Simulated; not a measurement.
# CHBBr: results and run times by method

CHBBr (SMILES B=[C]Br) has 4 atoms, and is taken here as neutral and with spin multiplicity 2. A run at the CCSD(T)/def2-TZVPP level (124 basis functions) finished in 66 s, on 2 threads of an Arm Neoverse V2.

Neighbour distances: C–Br 1.77 Å, B–C 1.35 Å, B–H 1.17 Å. Single points, run with an electronic-structure code. Settings: def2-TZVPP (124 functions); unrestricted. Hardware for each run: 2 threads of an Arm Neoverse V2.

| Method | Energy (hartree) | Correlation energy (hartree) | Wall time | Notes |
| --- | --- | --- | --- | --- |
| PBE-D4 | −2637.12698 | – | 13 s |  |
| r²SCAN-D4 | −2637.54670 | – | 81 s |  |
| B3LYP-D4 | −2637.64086 | – | 25 s |  |
| PBE0-D4 | −2637.21994 | – | 20 s |  |
| ωB97M-V | −2637.42913 | – | 87 s |  |
| CCSD(T) | −2635.99099 | −0.53997 | 66 s | 11 frozen orbitals |

No ratio to PBE-D4 is drawn for the higher levels, because of different settings or searches for a lower state.

The CCSD(T) run was launched with `dft run in.yaml --threads 2 --pin off --events-out ev --progress --plain --max-ram 4352MiB`.

Times are wall-clock times, each measured once on a shared host, where other jobs can slow it. The program was a development build of December 2026, and later builds may differ in speed. Unless noted, its times include a search for a lower state from other starts. Results belong to these settings; their convergence is not shown here.
